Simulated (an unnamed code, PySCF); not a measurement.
# C2H2F3: results and run times by method

C2H2F3 (SMILES F[CH]C(F)F) has 7 atoms, and is taken here as neutral and with spin multiplicity 2. A run at the MP2/def2-TZVPP level (183 basis functions) needed 7.5 s in the unnamed code, on 1 thread of an Intel Xeon Platinum 8259CL (Cascade Lake).

Neighbour distances: C–F 1.34 to 1.39 Å, C–C 1.49 Å, C–H 1.10 to 1.11 Å. Single points, computed with the unnamed code. Settings: unrestricted. Each one ran with 1 thread of an Intel Xeon Platinum 8259CL (Cascade Lake).
- PBE0 (def2-TZVPD, 212 functions; also forces): 13 s; energy −376.65975 hartree, dipole 1.05 D
- MP2 (def2-TZVPP, 183 functions; 5 frozen orbitals): 7.5 s; energy −376.36030 hartree, correlation energy −1.04291 hartree
- CCSD(T) (def2-SVP, 80 functions; 5 frozen orbitals): 26 s; energy −375.68968 hartree, correlation energy −0.83814 hartree

No ratio to PBE0/def2-TZVPD is drawn for MP2/def2-TZVPP or CCSD(T)/def2-SVP, since the runs differ in settings.

Another geometry was used too. Neighbour distances: C–F 1.32 to 1.36 Å, C–C 1.48 Å, C–H 1.09 to 1.11 Å. Single points, run with PySCF 2.14.0 (with in-house routines). Settings: unrestricted; density fitting. Hardware for each run: 1 thread of an Arm Neoverse V1.
- TPSS-D3(BJ) (def2-TZVPD, 212 functions): 38 s; energy −377.07486 hartree, dipole 0.96 D
- M06-2X (cc-pVTZ, 178 functions): 29 s; energy −376.88475 hartree, dipole 1.00 D

No ratio is drawn from the two times, since the runs differ in settings.

The MP2/def2-TZVPP run was launched with `dft run input.yaml --threads 1 --pin off --max-ram 2610MiB --events-out events.jsonl --progress --plain --runs-dir runs`.

Times are wall-clock times, each measured once on a shared host, where other jobs can slow it. The times of the unnamed code are those of a development build of December 2026. Unless noted, its times include a search for a lower state from other starts. Results belong to these settings; their convergence is not shown here.
